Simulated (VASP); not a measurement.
# What LDA and HSE06 cost for Tc

The system is a crystal of composition Tc. A run at the HSE06 level (1 atom, 10×10×10 k mesh) took 18 min in VASP, with 4 MPI ranks on an Intel Xeon Platinum 8488C (Sapphire Rapids).

Starting cell: 1 atom, space group Fm-3m, edges of 2.722 Å, angles of 60°, 14.27 Å³ per atom. Relaxations of cell and atoms, run with VASP 6.6.1. Settings: a 19×19×19 k mesh; no spin polarisation.

| Method | Basis | Relaxed volume (Å³/atom) | Gap (eV) | Wall time | Hardware |
| --- | --- | --- | --- | --- | --- |
| LDA | PAW (Tc_pv), 500 eV | 13.84 | none | 42 s | 1 MPI rank, Intel Xeon Platinum 8488C (Sapphire Rapids) |
| PBEsol | PAW (Tc_pv), 500 eV | 14.04 | none | 53 s | 1 MPI rank, AMD EPYC 7R43 (Zen 3) |
| r²SCAN | PAW (Tc_pv), 550 eV | 14.30 | none | 4.6 min | 1 MPI rank, Intel Xeon 6975P-C (Granite Rapids) |

No ratio to LDA is drawn for r²SCAN, since the runs differ in hardware and settings. The time of r²SCAN includes a first relaxation with PBE, which took 53 s.

Another cell: 1 atom, space group Im-3m, edges of 2.638 Å, angles of 109.5°, 14.13 Å³ per atom. Single point, run with VASP 6.6.1. Settings: plane waves to 400 eV with PAW (Tc_pv); a 10×10×10 k mesh; no spin polarisation. HSE06 took 18 min with 4 MPI ranks on an Intel Xeon Platinum 8488C (Sapphire Rapids). Result: no gap, pressure −1.6 GPa.

The time of HSE06 includes a first step with PBE, which took 2.8 s. A busy host probably lengthened the run of HSE06.

Each step of the HSE06 run was launched with `mpirun -np 4 vasp_std > vasp.out`.

Times are wall-clock times, each measured once on a host shared with other jobs, which makes it rough. Results belong to these settings; their convergence is not shown here.
